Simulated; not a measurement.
# What PBE and CCSD(T) cost for C2H4ClFSi

C2H4ClFSi (SMILES FC1C[SiH]1Cl) has 9 atoms, and is taken here as neutral and with spin multiplicity 1. A run at the CCSD(T)/def2-TZVPP level (233 basis functions) took 92 s, on 4 threads of an Arm Neoverse V2.

Neighbour distances include: Si–Cl 2.04 Å, Si–C 1.84 to 1.85 Å, C–F 1.37 Å, C–C 1.54 Å. Single points, run with an electronic-structure code. Each run used 4 threads of an Arm Neoverse V2.

| Method | Basis | Energy (hartree) | Correlation energy (hartree) | HOMO–LUMO gap (eV) | Dipole (D) | Wall time | Notes |
| --- | --- | --- | --- | --- | --- | --- | --- |
| PBE-D4 | def2-TZVPP (233 functions) | −927.72190 | – | 5.05 | 1.04 | 2.1 s | also forces |
| r²SCAN-D4 | def2-TZVPP (233 functions) | −928.10821 | – | 5.66 | 1.09 | 4.3 s | also forces |
| B3LYP-D4 | def2-TZVPP (233 functions) | −928.29755 | – | 6.86 | 1.13 | 3.9 s | also forces |
| PBE0-D4 | def2-TZVPP (233 functions) | −927.79447 | – | 7.27 | – | 2.6 s |  |
| ωB97X-V | def2-TZVPP (233 functions) | −928.08078 | – | 11.75 | – | 6.5 s |  |
| B2PLYP | def2-TZVPP (233 functions) | −927.87201 | – | – | – | 4.2 s | 13 frozen orbitals |
| MP2 | def2-QZVPP (431 functions) | −927.01321 | −0.95999 | – | – | 15 s | 13 frozen orbitals |
| CCSD(T) | def2-TZVPP (233 functions) | −926.98898 | −0.96543 | – | – | 92 s | 13 frozen orbitals |

At the same numerical settings on the same kind of machine, r²SCAN-D4/def2-TZVPP took about 2.0 times as long as PBE-D4/def2-TZVPP, and B3LYP-D4/def2-TZVPP about 1.9 times. No ratio to PBE-D4/def2-TZVPP is drawn for the other higher levels, since the runs differ in settings.

The CCSD(T)/def2-TZVPP run was launched with `dft run in.yaml --threads 4 --pin off --events-out ev --progress --plain --max-ram 10444MiB`.

Each time is the wall time of a single run on a host shared with other jobs, which makes it rough. The program was a development build of December 2026, and later builds may differ in speed. Unless noted, its times include a search for a lower state from other starts. The results hold for the settings shown, and need not be converged.
